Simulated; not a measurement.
The cost of calculations on BSi4N3

The system is a crystal of composition BSi4N3. A run at the r²SCAN level (16 atoms, 6×4×6 k mesh) needed 44 s, on 1 thread of an Intel Xeon 6975P-C (Granite Rapids). Every run below took under five minutes.

Cell: 16 atoms, space group Pmn2_1, edges of 5.873, 7.216 and 5.057 Å, angles of 90°, 13.39 Å³ per atom. Single points with forces and stress, computed with an electronic-structure code. Settings: a 6×4×6 k mesh; no spin polarisation. Each one ran with 1 thread of an Intel Xeon 6975P-C (Granite Rapids).

Method  Basis        Gap (eV)  Pressure (GPa)  Largest force (eV/Å)  Wall time  Notes
PBE     PAW, 420 eV  0.85      0.0             0.001                 2.9 min    also bands on a path, DOS, populations and fields on a grid
r²SCAN  PAW, 500 eV  1.01      −3.3            0.283                 44 s

No cost ratio is given, since the runs differ in settings.

The r²SCAN run was launched with:
    dft run input.yaml --threads 1 --pin off --max-ram 2560MiB --backend cpu --events-out ev --progress --plain --runs-dir out

Each time is the wall time of a single run on a host shared with other jobs, which makes it rough. The program was a development build of December 2026, and later builds may differ in speed. Gaps are read on the k mesh, which can miss the band edges. Results belong to these settings; their convergence is not shown here.
